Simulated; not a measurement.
# BeH2: results and run times by method

The system is a crystal of composition BeH2. A run at the r²SCAN level (12 atoms, 6×6×6 k mesh) finished in 2.4 min, on 1 thread of an Arm Neoverse V1. Every run below took under five minutes.

Cell: 12 atoms, space group C222_1, edges of 4.915, 4.915 and 4.048 Å, angles of 90°, 90° and 94.3°, 8.13 Å³ per atom. Single points with forces, stress, bands on a path, DOS and populations, computed with an electronic-structure code. Settings: a 6×6×6 k mesh; no spin polarisation. Hardware for each run: 1 thread of an Arm Neoverse V1.

| Method | Basis | Gap (eV) | Pressure (GPa) | Largest force (eV/Å) | Wall time | Notes |
| --- | --- | --- | --- | --- | --- | --- |
| PBE | PAW, 420 eV | 5.49 | 0.0 | 0.002 | 76 s |  |
| r²SCAN | PAW, 500 eV | 5.98 | −0.8 | 0.061 | 2.4 min | also fields on a grid |

No ratio is drawn from the two times, since the runs differ in settings.

The r²SCAN run was launched with `dft run input.yaml --threads 1 --pin off --max-ram 2560MiB --backend cpu --events-out ev --progress --plain --runs-dir out`.

Times are wall-clock times, each measured once on a shared host, where other jobs can slow it. The program was a development build of December 2026, and later builds may differ in speed. Gaps are read on the k mesh, which can miss the band edges. The results hold for the settings shown, and need not be converged.
